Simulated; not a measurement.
# C2H3BZn: results and run times by method

C2H3BZn has 7 atoms, and is taken here as neutral and with spin multiplicity 1. A run at the r²SCAN-D4/def2-SVP level (88 basis functions) finished in 2.7 s, on 2 threads of an Arm Neoverse N1. Every run below took under ten seconds.

Neighbour distances include: Zn–C 2.23 Å, C–C 1.23 Å, B–C 1.48 Å, C–H 1.07 Å. Single points, run with an electronic-structure code. Each run used 2 threads of an Arm Neoverse N1.
- r²SCAN-D4 (def2-SVP, 88 functions; no search from other starts): 2.7 s; energy −1881.73196 hartree
- HF (STO-3G, 36 functions): 2.1 s; energy −1858.00122 hartree

No ratio is drawn from the two times, since the runs differ in settings.

The r²SCAN-D4/def2-SVP run was launched with `dft run input.yaml --threads 2 --pin off --max-ram 4350MiB --events-out events.jsonl --progress --plain --runs-dir runs`.

Each time is the wall time of a single run on a host shared with other jobs, which makes it rough. The times of the program are those of a development build of December 2026. Unless noted, its times include a search for a lower state from other starts. The results hold for the settings shown, and need not be converged.
